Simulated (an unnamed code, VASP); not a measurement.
LiBr: results and run times by method

The system is a crystal of composition LiBr. A run at the G₀W₀@PBE level (2 atoms, 6×6×6 k mesh) took 88 s in the unnamed code, on one NVIDIA H100 GPU and 2 threads of an AMD EPYC 7R13 (Zen 3).

Cell: 2 atoms, space group Pm-3m, edges of 3.520 Å, angles of 90°, 21.80 Å³ per atom. Single points, computed with the unnamed code. Settings: no spin polarisation.

Method      Basis                                k mesh  Gap (eV)  Pressure (GPa)  Correlation energy (eV/atom)  Wall time  Hardware                                            Notes
PBE         PAW, 420 eV                          6×6×6   3.07      0.1             –                             0.42 s     4 threads, Arm Neoverse V1                          also forces, stress and fields on a grid
r²SCAN      PAW, 500 eV                          6×6×6   3.87      0.0             –                             1.1 s      2 threads, Arm Neoverse V1                          also forces and stress
HSE06       PAW, 420 eV                          4×4×4   4.14      0.0             –                             3.2 s      4 threads, Arm Neoverse V1                          also forces, stress and fields on a grid
RPA@PBE     norm-conserving potentials, 1034 eV  4×4×4   –         –               −6.268                        23 s       1 × NVIDIA H100 + 2 threads, AMD EPYC 7R13 (Zen 3)  response to 219 eV, extrapolated
G₀W₀@HSE06  PAW, 420 eV                          6×6×6   5.52      –               –                             94 s       1 × NVIDIA H100 + 2 threads, AMD EPYC 7R13 (Zen 3)  239 empty bands; screening to 180 eV; contour deformation
G₀W₀@PBE    PAW, 420 eV                          6×6×6   5.05      –               –                             88 s       1 × NVIDIA H100 + 2 threads, AMD EPYC 7R13 (Zen 3)  463 empty bands; screening to 260 eV; contour deformation
G₀W₀@PBE0   PAW, 420 eV                          6×6×6   5.73      –               –                             71 s       1 × NVIDIA H100 + 2 threads, AMD EPYC 7R13 (Zen 3)  239 empty bands; screening to 180 eV; contour deformation

No ratio to PBE is drawn for the higher levels, since the runs differ in hardware or settings. The 5.52 eV of G₀W₀@HSE06 is a quasiparticle gap; its starting point has 4.14 eV. A busy host probably lengthened the runs of G₀W₀@HSE06 and G₀W₀@PBE0.

The starting cell is the same as above. Relaxation of cell and atoms, run with VASP 6.6.1. Settings: plane waves to 750 eV with PAW (Br, Li_sv); a 4×4×4 k mesh; no spin polarisation. HSE06 result: relaxed volume 21.73 Å³/atom, gap 4.15 eV.

HSE06 includes a first relaxation with PBE.

Each step of the HSE06 (VASP) run was launched with:
    mpirun -np 1 vasp_std > vasp.out

Times are wall-clock times, each measured once on a shared host, where other jobs can slow it. Other jobs may have used the GPU too. The unnamed code was a development build of December 2026, and later builds may differ in speed. Gaps are read on the k mesh, which can miss the band edges. The results hold for the settings shown, and need not be converged.
